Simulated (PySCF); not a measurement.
What CAM-B3LYP and PBE0 cost for LiBeH2F

LiBeH2F has 5 atoms, and is taken here as neutral and with spin multiplicity 1. An NMR calculation at the PBE0/pcSseg-3 level (218 basis functions) needed 22 s in PySCF, on 1 thread of an Arm Neoverse N1.

Neighbour distances include: Be–F 1.52 Å, Li–F 1.73 Å, Li–Be 2.22 Å, Be–H 1.36 to 1.46 Å. TDDFT calculation with polarisability, run with PySCF 2.14.0 (with in-house routines). Settings: def2-TZVPD (97 functions); density fitting. CAM-B3LYP (6 singlets and 2 triplets) took 6.7 s on 1 thread of an Arm Neoverse N1. Result: lowest singlet excitation 5.48 eV, HOMO–LUMO gap 7.82 eV.

The geometry is the same as above. NMR calculation with field gradients, run with PySCF 2.14.0 (with in-house routines). Settings: pcSseg-3 (218 functions); density fitting. PBE0 took 22 s on 1 thread of an Arm Neoverse N1. Result: mean H shielding 27.65 ppm, HOMO–LUMO gap 5.98 eV.

Times are wall-clock times, each measured once on a host shared with other jobs, which makes it rough. The results hold for the settings shown, and need not be converged.
